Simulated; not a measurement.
# How long does B2GP-PLYP take for Si2H3OF2?

Si2H3OF2 (SMILES F[SiH](F)O[SiH2]) has 8 atoms, and is taken here as neutral and with spin multiplicity 4, which need not be its ground state. A run at the B2GP-PLYP/cc-pVTZ level (200 basis functions) took 31 s, on 4 threads of an Arm Neoverse V1.

Neighbour distances: Si–F 1.62 Å, Si–O 1.64 to 1.69 Å, Si–H 1.48 to 1.51 Å. Single point, computed with an electronic-structure code. Settings: def2-TZVPD (233 functions); unrestricted. PBE0 took 20 s on 2 threads of an Arm Neoverse V2. Result: energy −855.24492 hartree.

Another geometry was used too. Neighbour distances: Si–F 1.58 Å, Si–O 1.60 to 1.65 Å, Si–H 1.46 to 1.49 Å. Single point with forces, computed with an electronic-structure code. Settings: cc-pVTZ (200 functions); unrestricted. B2GP-PLYP (13 frozen orbitals) took 31 s on 4 threads of an Arm Neoverse V1. Result: energy −855.21038 hartree.

The B2GP-PLYP/cc-pVTZ run was launched with `dft run in.yaml --threads 4 --pin off --events-out ev --progress --plain --max-ram 10444MiB`.

Each time is the wall time of a single run on a host shared with other jobs, which makes it rough. The times of the program are those of a development build of December 2026. Unless noted, its times include a search for a lower state from other starts. The results hold for the settings shown, and need not be converged.
